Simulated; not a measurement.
AsH4: results and run times by method

AsH4 has 5 atoms, and is taken here with a charge of −1 and with spin multiplicity 5, which need not be its ground state. A run at the CCSDT(Q)/aug-cc-pVTZ level (151 basis functions) finished in 2.5 min, on one NVIDIA H100 GPU and 2 threads of an AMD EPYC 7R13 (Zen 3). Every run below took under five minutes.

Neighbour distances: As–H 1.67 Å. Single points, run with an electronic-structure code. Settings: aug-cc-pVTZ (151 functions); unrestricted.

Method    Energy (hartree)  Correlation energy (hartree)  Wall time  Hardware                                            Notes
PBE       −2237.67552       –                             13 s       1 × NVIDIA H100 + 2 threads, AMD EPYC 7R13 (Zen 3)
r²SCAN    −2238.00635       –                             17 s       1 × NVIDIA H100 + 2 threads, AMD EPYC 7R13 (Zen 3)  also forces
HF        −2236.24953       –                             21 s       1 thread, AMD EPYC 7R13 (Zen 3)
B3LYP     −2238.06009       –                             18 s       1 × NVIDIA H100 + 2 threads, AMD EPYC 7R13 (Zen 3)
PBE0      −2237.73365       –                             49 s       1 × NVIDIA H100 + 2 threads, AMD EPYC 7R13 (Zen 3)  also forces
ωB97M-V   −2237.84301       –                             30 s       1 × NVIDIA H100 + 2 threads, AMD EPYC 7R13 (Zen 3)  also forces
PBE-QIDH  −2237.35079       –                             38 s       1 × NVIDIA H100 + 2 threads, AMD EPYC 7R13 (Zen 3)  14 frozen orbitals
RPA@PBE   −2236.59103       −0.37921                      60 s       1 × NVIDIA H100 + 2 threads, AMD EPYC 7R13 (Zen 3)  14 frozen orbitals
CCSD(T)   −2236.45750       −0.20794                      76 s       1 × NVIDIA H100 + 2 threads, AMD EPYC 7R13 (Zen 3)  14 frozen orbitals; also forces
CCSDT(Q)  −2236.45982       −0.21026                      2.5 min    1 × NVIDIA H100 + 2 threads, AMD EPYC 7R13 (Zen 3)  14 frozen orbitals

No ratio to PBE is drawn for the higher levels, because of different settings or searches for a lower state. The highest filled level lies above zero in at least one run, where the extra charge is then held only by the finite basis. CCSDT(Q) lies 2.32 millihartree below CCSD(T).

The CCSDT(Q) run was launched with:
    dft run in.yaml --threads 2 --pin off --events-out ev --progress --plain --max-ram 24576MiB --backend cuda --devices 0, --max-vram 18GiB

Each time is the wall time of a single run on a host shared with other jobs, which makes it rough. Other jobs may have used the GPU too. The program was a development build of December 2026, and later builds may differ in speed. Unless noted, its times include a search for a lower state from other starts. The results hold for the settings shown, and need not be converged.
